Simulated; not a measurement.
# BSi3H8Br: results and run times by method

BSi3H8Br has 13 atoms, and is taken here as neutral and with spin multiplicity 1. A run at the CCSD(T)/def2-SVP level (140 basis functions) took 24 s, on 2 threads of an Intel Xeon Platinum 8259CL (Cascade Lake). Every run below took under a minute.

Neighbour distances include: Si–Br 2.34 Å, B–Br 2.37 Å, Si–Si 2.34 Å, B–Si 2.03 Å. Single points, computed with an electronic-structure code. Each one ran with 2 threads of an Intel Xeon Platinum 8259CL (Cascade Lake).
- MP2 (def2-TZVPP, 317 functions; 25 frozen orbitals): 16 s; energy −3469.35674 hartree, correlation energy −0.76563 hartree
- CCSD(T) (def2-SVP, 140 functions; 25 frozen orbitals): 24 s; energy −3468.65890 hartree, correlation energy −0.71865 hartree

No ratio is drawn from the two times, since the runs differ in settings.

The CCSD(T)/def2-SVP run was launched with `dft run input.yaml --threads 2 --pin off --max-ram 5220MiB --events-out events.jsonl --progress --plain --runs-dir runs`.

Each time is the wall time of a single run on a shared host, where other jobs can slow it. The times of the program are those of a development build of December 2026. Unless noted, its times include a search for a lower state from other starts. The results hold for the settings shown, and need not be converged.
